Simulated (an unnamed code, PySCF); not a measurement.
# How long does CCSD(T) take for C4H3FO2?

C4H3FO2 (SMILES Oc1ccc(F)o1) has 10 atoms, and is taken here as neutral and with spin multiplicity 1. A run at the CCSD(T)/def2-SVP level (113 basis functions) took 16 s in the unnamed code, on 2 threads of an Intel Xeon at 2.7 GHz.

Neighbour distances include: C–F 1.33 Å, C–O 1.34 to 1.36 Å, C–C 1.35 to 1.43 Å, O–H 0.97 Å. TDDFT calculations with polarisability, computed with PySCF 2.14.0 (with in-house routines). Settings: density fitting. Hardware for each run: 1 thread of an Arm Neoverse V2.
- BLYP (pcJ-1, 219 functions; 3 singlets and 5 triplets; Tamm–Dancoff): lowest singlet excitation 4.78 eV, HOMO–LUMO gap 4.60 eV
- PBE0 (def2-SVPD, 173 functions; 6 singlets and 2 triplets): lowest singlet excitation 5.18 eV, HOMO–LUMO gap 6.36 eV

Another geometry was used too. Neighbour distances include: C–F 1.31 Å, C–O 1.34 to 1.37 Å, C–C 1.35 to 1.45 Å, O–H 0.97 Å. Single points, computed with the unnamed code. Each one ran with 2 threads of an Intel Xeon at 2.7 GHz.
- MP2 (def2-TZVPP, 259 functions; 7 frozen orbitals): 11 s; energy −403.83335 hartree, correlation energy −1.33443 hartree
- CCSD(T) (def2-SVP, 113 functions; 7 frozen orbitals): 16 s; energy −403.14165 hartree, correlation energy −1.12182 hartree

No cost ratio is given, since the runs differ in settings.

Neighbour distances include: C–F 1.33 Å, C–O 1.34 to 1.36 Å, C–C 1.35 to 1.43 Å, O–H 0.97 Å. Single point, computed with the unnamed code. Settings: def2-SVP (113 functions); no search from other starts. r²SCAN-D4 took 1.8 s on 2 threads of an Intel Xeon at 2.7 GHz. Result: energy −403.97325 hartree.

The CCSD(T)/def2-SVP run was launched with `dft run input.yaml --threads 2 --pin off --max-ram 4350MiB --events-out events.jsonl --progress --plain --runs-dir runs`.

Times are wall-clock times, each measured once on a shared host, where other jobs can slow it. The unnamed code was a development build of December 2026, and later builds may differ in speed. Unless noted, its times include a search for a lower state from other starts. The results hold for the settings shown, and need not be converged.
